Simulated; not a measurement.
# C2H6BClMg at 2 levels of theory: results, times and hardware

C2H6BClMg has 11 atoms, and is taken here as neutral and with spin multiplicity 3, which need not be its ground state. A run at the PBE0/def2-TZVPD level (246 basis functions) finished in 30 s, on 2 threads of an Arm Neoverse V1. Every run below took under a minute.

Neighbour distances include: Mg–Cl 2.20 Å, Mg–C 2.13 Å, Mg–B 2.64 Å, B–C 1.51 to 1.58 Å. Single point, run with an electronic-structure code. Settings: def2-TZVPD (246 functions); unrestricted. PBE0 took 30 s on 2 threads of an Arm Neoverse V1. Result: energy −764.53221 hartree.

Another geometry was used too. Neighbour distances include: Mg–Cl 2.14 Å, Mg–C 2.13 Å, Mg–B 2.29 Å, B–C 1.50 to 1.60 Å. Single point, computed with an electronic-structure code. Settings: def2-SVP (108 functions); unrestricted; no search from other starts. r²SCAN-D4 took 5.1 s on 2 threads of an Arm Neoverse V1. Result: energy −764.48469 hartree.

The PBE0/def2-TZVPD run was launched with `dft run input.yaml --threads 2 --pin off --max-ram 4350MiB --events-out events.jsonl --progress --plain --runs-dir runs`.

Each time is the wall time of a single run on a host shared with other jobs, which makes it rough. The program was a development build of December 2026, and later builds may differ in speed. Unless noted, its times include a search for a lower state from other starts. Results belong to these settings; their convergence is not shown here.
